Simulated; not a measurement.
# What r²SCAN and CCSD(T) cost for C4H5FO2

C4H5FO2 (SMILES C=CC(=O)OCF) has 12 atoms, and is taken here as neutral and with spin multiplicity 1. A run at the CCSD(T)/def2-SVP level (123 basis functions) needed 20 s, on 2 threads of an Intel Xeon. Every run below took under a minute.

Neighbour distances: C–F 1.35 Å, C–O 1.20 to 1.39 Å, C–C 1.33 to 1.48 Å, C–H 1.09 to 1.10 Å. Single points, computed with an electronic-structure code. Each one ran with 2 threads of an Intel Xeon.

| Method | Basis | Energy (hartree) | Correlation energy (hartree) | Wall time | Notes |
| --- | --- | --- | --- | --- | --- |
| MP2 | def2-TZVPP (287 functions) | −405.04936 | −1.34406 | 13 s | 7 frozen orbitals |
| CCSD(T) | def2-SVP (123 functions) | −404.36623 | −1.14159 | 20 s | 7 frozen orbitals |

No ratio is drawn from the two times, since the runs differ in settings.

Another geometry was used too. Neighbour distances: C–F 1.36 Å, C–O 1.20 to 1.39 Å, C–C 1.33 to 1.47 Å, C–H 1.08 to 1.10 Å. Single point, computed with an electronic-structure code. Settings: def2-SVP (123 functions); no search from other starts. r²SCAN-D4 took 2.0 s on 2 threads of an Intel Xeon. Result: energy −405.19205 hartree.

The CCSD(T)/def2-SVP run was launched with `dft run input.yaml --threads 2 --pin off --max-ram 4350MiB --events-out events.jsonl --progress --plain --runs-dir runs`.

Times are wall-clock times, each measured once on a shared host, where other jobs can slow it. The times of the program are those of a development build of December 2026. Unless noted, its times include a search for a lower state from other starts. Results belong to these settings; their convergence is not shown here.
